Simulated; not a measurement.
# Timings for Co4Si5: PBE, PBE0 and more

Co4Si5 has 9 atoms, and is taken here as neutral and with spin multiplicity 9, which need not be its ground state. A run at the PBE0-D4/def2-SVP level (214 basis functions) finished in 2.0 min, on 4 threads of an Arm Neoverse V1, building on an earlier run. Every run below took under ten minutes.

Neighbour distances: Co–Co 2.26 to 2.71 Å, Co–Si 2.24 to 2.33 Å, Si–Si 2.53 to 2.58 Å. Single points, computed with an electronic-structure code. Settings: def2-SVP (214 functions); unrestricted; no search from other starts; started from an earlier run. Each one ran with 4 threads of an Arm Neoverse V1.
- PBE-D4: 36 s; energy −6975.92418 hartree
- r²SCAN-D4 (also forces): 5.9 min; energy −6977.33642 hartree, dipole 3.21 D
- PBE0-D4: 2.0 min; energy −6975.89276 hartree

No ratio to PBE-D4 is drawn for r²SCAN-D4 or PBE0-D4, because of different settings or a start from an earlier run. ⟨S²⟩ of the unrestricted determinant reaches 20.19, against 20.00 for a pure spin state.

The PBE0-D4 run was launched with `dft run in.yaml --threads 4 --pin off --events-out ev --progress --plain --max-ram 6963MiB`.

Each time is the wall time of a single run on a shared host, where other jobs can slow it. The program was a development build of December 2026, and later builds may differ in speed. Results belong to these settings; their convergence is not shown here.
